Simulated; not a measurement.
# What PBE and CCSDT(Q) cost for Al2HCl

Al2HCl has 4 atoms, and is taken here as neutral and with spin multiplicity 3, which need not be its ground state. A run at the CCSDT(Q)/cc-pVDZ level (59 basis functions) finished in 2.3 min, on 1 thread of an Arm Neoverse N1. Every run below took under five minutes.

Neighbour distances: Al–Cl 2.11 Å, Al–Al 2.54 Å, Al–H 1.58 Å. Single points, run with an electronic-structure code. Each one ran with 1 thread of an Arm Neoverse N1.

| Method | Basis | Energy (hartree) | Correlation energy (hartree) | Dipole (D) | Wall time | Notes |
| --- | --- | --- | --- | --- | --- | --- |
| LDA | cc-pVDZ (59 functions) | −942.04259 | – | – | 3.4 s | unrestricted |
| PBE | cc-pVDZ (59 functions) | −945.19071 | – | – | 7.5 s | unrestricted |
| r²SCAN | cc-pVDZ (59 functions) | −945.57128 | – | 2.38 | 20 s | unrestricted; also forces |
| HF | cc-pVDZ (59 functions) | −943.94218 | – | – | 4.4 s | unrestricted |
| B3LYP | cc-pVDZ (59 functions) | −945.70780 | – | – | 11 s | unrestricted |
| r²SCANh | cc-pVDZ (59 functions) | −945.56740 | – | – | 22 s | unrestricted |
| ωB97M-V | cc-pVDZ (59 functions) | −945.59324 | – | 2.43 | 41 s | unrestricted; also forces |
| B2PLYP | cc-pVDZ (59 functions) | −945.26596 | – | – | 6.5 s | 15 frozen orbitals; unrestricted |
| RPA@PBE | cc-pVDZ (59 functions) | −944.33711 | −0.42110 | – | 15 s | 15 frozen orbitals; unrestricted |
| SC-NEVPT2(10,10) | cc-pVDZ (59 functions) | −944.16552 | – | – | 86 s | frozen core; restricted open-shell |
| CCSD(T) | cc-pVDZ (59 functions) | −944.20779 | −0.26561 | – | 32 s | 15 frozen orbitals; unrestricted; also forces |
| CCSDT | 6-31G (41 functions) | −943.95536 | −0.11529 | – | 2.1 min | 15 frozen orbitals; unrestricted; also forces |
| CCSDT(Q) | cc-pVDZ (59 functions) | −944.20978 | −0.26760 | – | 2.3 min | 15 frozen orbitals; unrestricted |

No ratio to PBE/cc-pVDZ is drawn for the higher levels, because of different settings or searches for a lower state. CCSDT(Q)/cc-pVDZ lies 1.99 millihartree below CCSD(T)/cc-pVDZ.

The CCSDT(Q)/cc-pVDZ run was launched with `dft run in.yaml --threads 1 --pin off --events-out ev --progress --plain --max-ram 2393MiB`.

Each time is the wall time of a single run on a host shared with other jobs, which makes it rough. The times of the program are those of a development build of December 2026. Unless noted, its times include a search for a lower state from other starts. The results hold for the settings shown, and need not be converged.
